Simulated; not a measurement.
# C3H11PSi2: results and run times by method

C3H11PSi2 (SMILES CC([SiH3])=C[SiH2]P) has 17 atoms, and is taken here as neutral and with spin multiplicity 1. A run at the r²SCAN-D4/def2-SVP level (151 basis functions) finished in 2.4 s, on 4 threads of an Arm Neoverse V1. Every run below took under ten seconds.

Neighbour distances include: Si–P 2.25 Å, Si–C 1.88 to 1.89 Å, C–C 1.34 to 1.50 Å, P–H 1.38 Å. Single points, computed with an electronic-structure code. Each one ran with 4 threads of an Arm Neoverse V1.

| Method | Basis | Energy (hartree) | Wall time | Notes |
| --- | --- | --- | --- | --- |
| r²SCAN-D4 | def2-SVP (151 functions) | −1040.71611 | 2.4 s | no search from other starts |
| HF | STO-3G (53 functions) | −1026.73320 | 0.22 s |  |

No cost ratio is given, since the runs differ in settings.

The r²SCAN-D4/def2-SVP run was launched with `dft run input.yaml --threads 4 --pin off --max-ram 7830MiB --events-out events.jsonl --progress --plain --runs-dir runs`.

Times are wall-clock times, each measured once on a host shared with other jobs, which makes it rough. The program was a development build of December 2026, and later builds may differ in speed. Unless noted, its times include a search for a lower state from other starts. Results belong to these settings; their convergence is not shown here.
